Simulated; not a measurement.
# How long does CCSD(T) take for C2H4FNSi?

C2H4FNSi has 9 atoms, and is taken here as neutral and with spin multiplicity 1. A run at the CCSD(T)/def2-TZVPP level (222 basis functions) needed 2.3 min, on 2 threads of an Arm Neoverse V1.

Neighbour distances include: Si–N 1.78 Å, Si–C 1.89 to 2.14 Å, C–F 1.33 Å, C–N 1.27 Å. Single points, run with an electronic-structure code. Each run used 2 threads of an Arm Neoverse V1.

| Method | Basis | Energy (hartree) | Correlation energy (hartree) | HOMO–LUMO gap (eV) | Dipole (D) | Wall time | Notes |
| --- | --- | --- | --- | --- | --- | --- | --- |
| LDA | def2-TZVPP (222 functions) | −519.84015 | – | 5.14 | – | 1.6 s |  |
| BLYP-D4 | def2-TZVPP (222 functions) | −522.75059 | – | 5.25 | – | 2.6 s |  |
| B97M-V | def2-TZVPP (222 functions) | −522.68043 | – | 6.05 | – | 14 s |  |
| r²SCAN-D4 | def2-TZVPP (222 functions) | −522.65447 | – | 5.80 | 2.95 | 7.0 s | also forces |
| HSE06-D4 | def2-TZVPP (222 functions) | −522.41009 | – | 7.08 | – | 4.0 s |  |
| LC-ωPBE | def2-TZVPP (222 functions) | −522.56045 | – | 12.95 | – | 3.6 s |  |
| PBE0-D4 | def2-TZVPP (222 functions) | −522.42809 | – | 7.87 | – | 3.7 s |  |
| B2PLYP | def2-TZVPP (222 functions) | −522.51055 | – | – | – | 8.0 s | 9 frozen orbitals |
| MP2 | def2-QZVPP (418 functions) | −521.94356 | −0.94744 | – | – | 28 s | 9 frozen orbitals |
| RPA@PBE | def2-TZVPP (222 functions) | −522.32251 | −1.40914 | – | – | 7.0 s | 9 frozen orbitals |
| CCSD(T) | def2-TZVPP (222 functions) | −521.92211 | −0.94536 | – | – | 2.3 min | 9 frozen orbitals |

On like hardware and at like settings, B2PLYP/def2-TZVPP took about 4.9 times as long as LDA/def2-TZVPP, RPA@PBE/def2-TZVPP about 4.2 times and CCSD(T)/def2-TZVPP about 83 times. No ratio to LDA/def2-TZVPP is drawn for r²SCAN-D4/def2-TZVPP or MP2/def2-QZVPP, since the runs differ in settings.

The CCSD(T)/def2-TZVPP run was launched with `dft run in.yaml --threads 2 --pin off --events-out ev --progress --plain --max-ram 4352MiB`.

Each time is the wall time of a single run on a host shared with other jobs, which makes it rough. The program was a development build of December 2026, and later builds may differ in speed. Unless noted, its times include a search for a lower state from other starts. The results hold for the settings shown, and need not be converged.
